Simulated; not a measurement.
# What PBE and PBE0 cost for K2H3

K2H3 has 5 atoms, and is taken here with a charge of −1 and with spin multiplicity 3, which need not be its ground state. A run at the PBE0-D4/def2-TZVPD level (99 basis functions) needed 7.5 s, on 4 threads of an Intel Xeon at 2.5 GHz. Every run below took under ten seconds.

Neighbour distances: K–K 3.88 Å, K–H 2.44 to 2.89 Å, H–H 0.76 Å. Single points, run with an electronic-structure code. Settings: def2-TZVPD (99 functions); unrestricted; no search from other starts. Hardware for each run: 4 threads of an Intel Xeon at 2.5 GHz.

| Method | Energy (hartree) | Wall time | Notes |
| --- | --- | --- | --- |
| PBE-D4 | −1201.16619 | 4.9 s | started from an earlier run |
| r²SCAN-D4 | −1201.52554 | 8.5 s | started from an earlier run |
| PBE0-D4 | −1201.26335 | 7.5 s |  |

No ratio to PBE-D4 is drawn for r²SCAN-D4 or PBE0-D4, because of different settings or a start from an earlier run. The highest filled level lies above zero in at least one run, where the extra charge is then held only by the finite basis.

The PBE0-D4 run was launched with `dft run in.yaml --threads 4 --pin off --events-out ev --progress --plain --max-ram 3916MiB`.

Times are wall-clock times, each measured once on a host shared with other jobs, which makes it rough. The times of the program are those of a development build of December 2026. Results belong to these settings; their convergence is not shown here.
